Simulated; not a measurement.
# Si3H5Br: results and run times by method

Si3H5Br (SMILES [SiH2]=[SiH-]([SiH2+])Br) has 9 atoms, and is taken here as neutral and with spin multiplicity 1. A run at the r²SCAN-D4/def2-SVP level (111 basis functions) took 2.0 s, on 2 threads of an Arm Neoverse V2. Every run below took under ten seconds.

Neighbour distances: Si–Br 2.35 Å, Si–Si 2.28 Å, Si–H 1.48 Å. Single points, computed with an electronic-structure code. Hardware for each run: 2 threads of an Arm Neoverse V2.
- r²SCAN-D4 (def2-SVP, 111 functions; no search from other starts): 2.0 s; energy −3444.90044 hartree
- HF (STO-3G, 50 functions): 0.20 s; energy −3404.26137 hartree

No cost ratio is given, since the runs differ in settings.

The r²SCAN-D4/def2-SVP run was launched with `dft run input.yaml --threads 2 --pin off --max-ram 4350MiB --events-out events.jsonl --progress --plain --runs-dir runs`.

Each time is the wall time of a single run on a host shared with other jobs, which makes it rough. The program was a development build of December 2026, and later builds may differ in speed. Unless noted, its times include a search for a lower state from other starts. Results belong to these settings; their convergence is not shown here.
